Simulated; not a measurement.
# Ga16AsN15 at 4 levels of theory: results, times and hardware

The system is a supercell of composition Ga16AsN15. A run at the HSE06 level (32 atoms, 1×1×1 shifted k mesh) needed 26 s, on one NVIDIA H100 GPU and 2 threads of an AMD EPYC 7R13 (Zen 3), building on an earlier run. Every run below took under a minute.

Cell: 32 atoms, edges of 6.437, 6.437 and 10.487 Å, angles of 90°, 90° and 120°, 11.76 Å³ per atom. Single points with forces, computed with an electronic-structure code. Settings: a 1×1×1 shifted k mesh; no spin polarisation. Hardware for each run: one NVIDIA H100 GPU and 2 threads of an AMD EPYC 7R13 (Zen 3).
- LDA (plane waves to 420 eV with PAW (an earlier set)): 8.8 s; gap 3.49 eV, largest force 0.124 eV/Å
- PBE (plane waves to 550 eV with PAW (an earlier set)): 13 s; gap 3.55 eV, largest force 0.032 eV/Å
- r²SCAN (plane waves to 500 eV with PAW (an earlier set)): 13 s; gap 4.00 eV, largest force 0.132 eV/Å
- HSE06 (plane waves to 420 eV with PAW (an earlier set); started from an earlier run; also populations and analysis of states): 26 s; gap 4.90 eV, largest force 0.133 eV/Å

No ratio to PBE is drawn for r²SCAN or HSE06, since the runs differ in settings. The gap is 1.41 eV wider with HSE06 than with LDA. At one k point in this cell, the results of HSE06 may be off.

Each time is the wall time of a single run on a host shared with other jobs, which makes it rough. Other jobs may have used the GPU too. The program was a development build of December 2026, and later builds may differ in speed. Gaps lie between the cell's highest filled and lowest empty level on the k mesh. The 1×1×1 mesh is coarse, and a denser one would cost more. The results hold for the settings shown, and need not be converged.
